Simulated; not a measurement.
C6H4O2S at 3 levels of theory: results, times and hardware

C6H4O2S (SMILES Oc1cc2sccc2o1) has 13 atoms, and is taken here as neutral and with spin multiplicity 1. A run at the CCSD(T)/def2-SVP level (150 basis functions) needed 52 s, on 4 threads of an Arm Neoverse V1.

Neighbour distances include: C–S 1.73 to 1.75 Å, C–O 1.34 to 1.37 Å, C–C 1.37 to 1.44 Å, O–H 0.97 Å. Single points, run with an electronic-structure code. Each one ran with 4 threads of an Arm Neoverse V1.

Method   Basis                       Energy (hartree)  Correlation energy (hartree)  Wall time  Notes
MP2      def2-TZVPP (346 functions)  −778.47627        −1.57581                      13 s       13 frozen orbitals
CCSD(T)  def2-SVP (150 functions)    −777.68020        −1.35692                      52 s       13 frozen orbitals

No cost ratio is given, since the runs differ in settings.

Another geometry was used too. Neighbour distances include: C–S 1.72 to 1.74 Å, C–O 1.34 to 1.36 Å, C–C 1.36 to 1.42 Å, O–H 0.97 Å. Single point, run with an electronic-structure code. Settings: def2-SVP (150 functions); no search from other starts. r²SCAN-D4 took 2.6 s on 4 threads of an Arm Neoverse V1. Result: energy −779.01717 hartree.

The CCSD(T)/def2-SVP run was launched with:
    dft run input.yaml --threads 4 --pin off --max-ram 7830MiB --events-out events.jsonl --progress --plain --runs-dir runs

Each time is the wall time of a single run on a host shared with other jobs, which makes it rough. The program was a development build of December 2026, and later builds may differ in speed. Unless noted, its times include a search for a lower state from other starts. Results belong to these settings; their convergence is not shown here.
